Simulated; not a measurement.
# Timings for C4H7BF2O: HF and r²SCAN

C4H7BF2O (SMILES COC1(B(F)F)CC1) has 15 atoms, and is taken here as neutral and with spin multiplicity 1. A run at the r²SCAN-D4/def2-SVP level (147 basis functions) needed 3.3 s, on 4 threads of an Arm Neoverse N1. Every run below took under ten seconds.

Neighbour distances include: C–O 1.41 Å, B–F 1.32 Å, C–C 1.48 to 1.53 Å, B–C 1.56 Å. Single points, run with an electronic-structure code. Hardware for each run: 4 threads of an Arm Neoverse N1.

| Method | Basis | Energy (hartree) | Wall time | Notes |
| --- | --- | --- | --- | --- |
| r²SCAN-D4 | def2-SVP (147 functions) | −455.90613 | 3.3 s | no search from other starts |
| HF | STO-3G (47 functions) | −448.08464 | 0.32 s |  |

No ratio is drawn from the two times, since the runs differ in settings.

The r²SCAN-D4/def2-SVP run was launched with `dft run input.yaml --threads 4 --pin off --max-ram 7830MiB --events-out events.jsonl --progress --plain --runs-dir runs`.

Times are wall-clock times, each measured once on a shared host, where other jobs can slow it. The times of the program are those of a development build of December 2026. Unless noted, its times include a search for a lower state from other starts. The results hold for the settings shown, and need not be converged.
